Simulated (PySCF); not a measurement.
# C3H6F3NSi at 2 levels of theory: results, times and hardware

C3H6F3NSi (SMILES N[SiH2]CC(F)=C(F)F) has 14 atoms, and is taken here as neutral and with spin multiplicity 1. An NMR calculation at the PBE0/pcSseg-1 level (173 basis functions) needed 61 s in PySCF, on 1 thread of an Intel Xeon at 2.5 GHz.

Neighbour distances include: Si–N 1.73 Å, Si–C 1.90 Å, C–F 1.31 to 1.34 Å, C–C 1.33 to 1.48 Å. NMR calculations, run with PySCF 2.14.0 (with in-house routines). Settings: pcSseg-1 (173 functions); density fitting. Hardware for each run: 1 thread of an Intel Xeon at 2.5 GHz.
- PBE0 (also field gradients): 61 s; mean C shielding 81.3 ppm, mean H shielding 29.00 ppm, HOMO–LUMO gap 7.40 eV
- ωB97X-D: 68 s; mean C shielding 80.9 ppm, mean H shielding 29.15 ppm, HOMO–LUMO gap 11.07 eV

No cost ratio is given, since the runs differ in settings.

Times are wall-clock times, each measured once on a shared host, where other jobs can slow it. Results belong to these settings; their convergence is not shown here.
